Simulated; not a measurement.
# Pd2H at 11 levels of theory: results, times and hardware

Pd2H has 3 atoms, and is taken here with a charge of −1 and with spin multiplicity 1. A run at the CCSD(T)/def2-TZVPPD level (129 basis functions) needed 12 s, on 4 threads of an Arm Neoverse V2, building on an earlier run. Every run below took under a minute.

Neighbour distances: Pd–Pd 2.47 Å, Pd–H 1.52 Å. Single points, run with an electronic-structure code. Settings: no search from other starts. Each run used 4 threads of an Arm Neoverse V2.

| Method | Basis | Energy (hartree) | Correlation energy (hartree) | HOMO–LUMO gap (eV) | Wall time | Notes |
| --- | --- | --- | --- | --- | --- | --- |
| LDA | def2-TZVPD (89 functions) | −256.00154 | – | 0.46 | 0.35 s | core potential; started from an earlier run |
| PBE-D4 | def2-TZVPD (89 functions) | −256.48856 | – | 0.48 | 0.55 s | core potential; started from an earlier run |
| r²SCAN-D4 | def2-TZVPD (89 functions) | −256.51854 | – | 0.73 | 1.5 s | core potential; started from an earlier run; also forces |
| HF | STO-3G (55 functions) | −9778.91362 | – | 7.16 | 0.90 s |  |
| B3LYP-D4 | def2-TZVPD (89 functions) | −256.53608 | – | 1.86 | 0.75 s | core potential; started from an earlier run |
| HSE06-D4 | def2-TZVPD (89 functions) | −256.40262 | – | 1.51 | 0.70 s | core potential; started from an earlier run |
| r²SCANh-D4 | def2-TZVPD (89 functions) | −256.47304 | – | 1.43 | 1.4 s | core potential; started from an earlier run |
| B2PLYP | def2-TZVPD (89 functions) | −256.13148 | – | – | 1.3 s | no frozen orbitals; core potential; started from an earlier run |
| MP2 | def2-TZVPD (89 functions) | −255.64935 | −1.04642 | – | 0.50 s | no frozen orbitals; core potential; started from an earlier run |
| RPA@PBE | def2-TZVPD (89 functions) | −255.92386 | −1.38490 | – | 1.2 s | no frozen orbitals; core potential; started from an earlier run |
| CCSD(T) | def2-TZVPPD (129 functions) | −255.99083 | −1.38568 | – | 12 s | no frozen orbitals; core potential; started from an earlier run |

No ratio to PBE-D4/def2-TZVPD is drawn for the higher levels, because of different settings or a start from an earlier run. The highest filled level lies above zero in at least one run, where the extra charge is then held only by the finite basis. The T1 diagnostic reaches 0.053, so coupled cluster is less dependable here than usual.

The CCSD(T)/def2-TZVPPD run was launched with `dft run in.yaml --threads 4 --pin off --events-out ev --progress --plain --max-ram 3916MiB`.

Each time is the wall time of a single run on a shared host, where other jobs can slow it. The times of the program are those of a development build of December 2026. The results hold for the settings shown, and need not be converged.
